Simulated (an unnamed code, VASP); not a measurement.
# Y3SiS2: results and run times by method

The system is a crystal of composition Y3SiS2. A run at the r²SCAN level (6 atoms, 6×6×6 k mesh) took 30 min in VASP, with 1 MPI rank on an Intel Xeon Platinum 8375C (Ice Lake).

Starting cell: 6 atoms, space group Immm, edges of 6.929 Å, angles of 146.4°, 132° and 59.8°, 22.59 Å³ per atom. Relaxation of cell and atoms, computed with the unnamed code. Settings: plane waves to 420 eV with PAW; a 12×12×12 k mesh; no spin polarisation; PBE-D3(BJ). Result: relaxed volume 21.77 Å³/atom, no gap.

The cell is the same as at the start above. Single point with forces and stress, computed with VASP 6.6.1. Settings: plane waves to 520 eV with PAW (S, Si, Y_sv); a 6×6×6 k mesh; no spin polarisation. r²SCAN took 30 min with 1 MPI rank on an Intel Xeon Platinum 8375C (Ice Lake). Result: no gap, pressure 0.0 GPa, largest force 0.018 eV/Å.

The time of r²SCAN includes a first step with PBE, which took 6.5 min.

Each step of the r²SCAN run was launched with `mpirun -np 1 vasp_std > vasp.out`.

Times are wall-clock times, each measured once on a shared host, where other jobs can slow it. The unnamed code was a development build of December 2026. The results hold for the settings shown, and need not be converged.
